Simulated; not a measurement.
# Timings for Sn2H3: PBE and PBE0

Sn2H3 has 5 atoms, and is taken here with a charge of +1 and with spin multiplicity 1. A run at the PBE0-D4/def2-TZVP level (118 basis functions) needed 0.90 s, on 4 threads of an Arm Neoverse V2, building on an earlier run. Every run below took under ten seconds.

Neighbour distances: Sn–Sn 2.77 Å, Sn–H 1.70 to 2.09 Å. Single points, run with an electronic-structure code. Settings: def2-TZVP (118 functions); no search from other starts; core potential; started from an earlier run. Each run used 4 threads of an Arm Neoverse V2.

| Method | Energy (hartree) | HOMO–LUMO gap (eV) | Wall time |
| --- | --- | --- | --- |
| PBE-D4 | −430.11086 | 1.76 | 0.70 s |
| PBE0-D4 | −430.12521 | 3.40 | 0.90 s |

No cost ratio is given, because of a start from an earlier run.

The PBE0-D4 run was launched with `dft run in.yaml --threads 4 --pin off --events-out ev --progress --plain --max-ram 3916MiB`.

Each time is the wall time of a single run on a host shared with other jobs, which makes it rough. The times of the program are those of a development build of December 2026. Results belong to these settings; their convergence is not shown here.
